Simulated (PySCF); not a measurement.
C4H5S at 5 levels of theory: results, times and hardware

C4H5S (SMILES C1=CC[S+]=C1) has 10 atoms, and is taken here with a charge of +1 and with spin multiplicity 1. A run at the B3LYP-D3(BJ)/def2-TZVP level (191 basis functions) needed 6.4 s in PySCF, on 1 thread of an Arm Neoverse V2. Every run below took under a minute.

Neighbour distances: C–S 1.66 to 1.81 Å, C–C 1.37 to 1.47 Å, C–H 1.09 to 1.11 Å. Single points, run with PySCF 2.14.0 (with in-house routines). Settings: def2-TZVP (191 functions); density fitting. Each one ran with 1 thread of an Arm Neoverse V2.

Method         Energy (hartree)  HOMO–LUMO gap (eV)  Wall time
r²SCAN-D3(BJ)  −553.28665        3.51                23 s
HF             −551.70871        10.76               2.2 s
B3LYP-D3(BJ)   −553.43855        4.66                6.4 s
PBE0-D3(BJ)    −553.08367        5.06                6.4 s
ωB97X-D3(BJ)   −553.48944        9.35                7.1 s

No ratio to r²SCAN-D3(BJ) is drawn for B3LYP-D3(BJ), PBE0-D3(BJ) or ωB97X-D3(BJ), since the runs differ in settings.

Times are wall-clock times, each measured once on a shared host, where other jobs can slow it. Results belong to these settings; their convergence is not shown here.
